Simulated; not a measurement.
GaSiNH5F3 at 4 levels of theory: results, times and hardware

GaSiNH5F3 (SMILES [F][GaH2-][NH2+][SiH](F)F) has 11 atoms, and is taken here as neutral and with spin multiplicity 1. A run at the CCSD(T)/def2-SVP level (131 basis functions) needed 70 s, on 2 threads of an Arm Neoverse N1.

Neighbour distances include: Ga–F 1.80 Å, Ga–N 2.18 Å, Si–F 1.60 to 1.61 Å, Si–N 1.75 Å. Single points, computed with an electronic-structure code. Each run used 2 threads of an Arm Neoverse N1.

Method   Basis                       Energy (hartree)  Correlation energy (hartree)  HOMO–LUMO gap (eV)  Dipole (D)  Wall time  Notes
PBE0     def2-SVPD (191 functions)   −2570.53049       –                             7.99                2.54        16 s       also forces
MP2      def2-TZVPP (284 functions)  −2569.59328       −1.33050                      –                   –           18 s       18 frozen orbitals
CCSD(T)  def2-SVP (131 functions)    −2568.54199       −1.09637                      –                   –           70 s       18 frozen orbitals

No ratio to PBE0/def2-SVPD is drawn for MP2/def2-TZVPP or CCSD(T)/def2-SVP, since the runs differ in settings.

Another geometry was used too. Neighbour distances include: Ga–F 1.76 Å, Ga–N 2.21 Å, Si–F 1.59 to 1.60 Å, Si–N 1.76 Å. Single point, run with an electronic-structure code. Settings: def2-SVP (131 functions); no search from other starts. r²SCAN-D4 took 4.8 s on 2 threads of an Arm Neoverse N1. Result: energy −2571.03054 hartree, HOMO–LUMO gap 6.66 eV.

The CCSD(T)/def2-SVP run was launched with:
    dft run input.yaml --threads 2 --pin off --max-ram 6090MiB --events-out events.jsonl --progress --plain --runs-dir runs

Each time is the wall time of a single run on a host shared with other jobs, which makes it rough. The times of the program are those of a development build of December 2026. Unless noted, its times include a search for a lower state from other starts. Results belong to these settings; their convergence is not shown here.
